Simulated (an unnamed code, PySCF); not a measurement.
# Timings for C5H5Cl3: KT3, PBE0 and more

C5H5Cl3 (SMILES C=C=CCC(Cl)(Cl)Cl) has 13 atoms, and is taken here as neutral and with spin multiplicity 1. An NMR calculation at the PBE0/pcSseg-1 level (182 basis functions) needed 32 s in PySCF, on 1 thread of an Arm Neoverse V1.

Neighbour distances: C–Cl 1.78 Å, C–C 1.29 to 1.52 Å, C–H 1.08 to 1.09 Å. NMR calculations, run with PySCF 2.14.0 (with in-house routines). Settings: density fitting. Each run used 1 thread of an Arm Neoverse V1.

| Method | Basis | Mean C shielding (ppm) | Mean H shielding (ppm) | HOMO–LUMO gap (eV) | Wall time | Notes |
| --- | --- | --- | --- | --- | --- | --- |
| KT3 | MINI (57 functions) | 128.1 | 26.12 | 5.01 | 11 s | also field gradients |
| B97-2 | MINI (57 functions) | 129.7 | 26.28 | 7.04 | 5.2 s |  |
| PBE0 | pcSseg-1 (182 functions) | 71.2 | 27.29 | 7.07 | 32 s | also field gradients and fields on a grid |

No ratio to KT3/MINI is drawn for B97-2/MINI or PBE0/pcSseg-1, since the runs differ in settings.

Neighbour distances: C–Cl 1.78 Å, C–C 1.29 to 1.52 Å, C–H 1.08 to 1.09 Å. Single point, run with the unnamed code. Settings: def2-SVP (149 functions); no search from other starts. r²SCAN-D4 result: energy −1573.29296 hartree.

The r²SCAN-D4/def2-SVP run was launched with `dft run input.yaml --threads 4 --pin off --max-ram 7830MiB --events-out events.jsonl --progress --plain --runs-dir runs`.

Each time is the wall time of a single run on a shared host, where other jobs can slow it. The results hold for the settings shown, and need not be converged.
